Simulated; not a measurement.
# How long does HSE06 take for Si12N16H?

The system is a supercell of composition Si12N16H with a charge of −1 per cell. A run at the HSE06 level (29 atoms, 1×1×1 shifted k mesh) needed 16 s, on one NVIDIA H100 GPU and 2 threads of an AMD EPYC 7R13 (Zen 3), building on an earlier run. Every run below took under a minute.

Cell: 29 atoms, edges of 7.663, 7.663 and 5.852 Å, angles of 90°, 90° and 120°, 10.26 Å³ per atom. Single points with forces, run with an electronic-structure code. Settings: a 1×1×1 shifted k mesh; no spin polarisation. Each one ran with one NVIDIA H100 GPU and 2 threads of an AMD EPYC 7R13 (Zen 3).
- LDA (plane waves to 420 eV with PAW (an earlier set)): 6.4 s; gap 4.03 eV, largest force 0.415 eV/Å
- PBE (plane waves to 550 eV with PAW (an earlier set)): 6.6 s; gap 4.18 eV, largest force 0.018 eV/Å
- r²SCAN (plane waves to 500 eV with PAW (an earlier set)): 2.4 s; gap 4.69 eV, largest force 0.377 eV/Å
- HSE06 (plane waves to 420 eV with PAW (an earlier set); started from an earlier run; also populations and analysis of states): 16 s; gap 5.56 eV, largest force 0.419 eV/Å

No ratio to PBE is drawn for r²SCAN or HSE06, since the runs differ in settings. The gap is 1.53 eV wider with HSE06 than with LDA.

Times are wall-clock times, each measured once on a host shared with other jobs, which makes it rough. Other jobs may have used the GPU too. The times of the program are those of a development build of December 2026. Gaps lie between the cell's highest filled and lowest empty level on the k mesh. The 1×1×1 mesh is coarse, and a denser one would cost more. The results hold for the settings shown, and need not be converged.
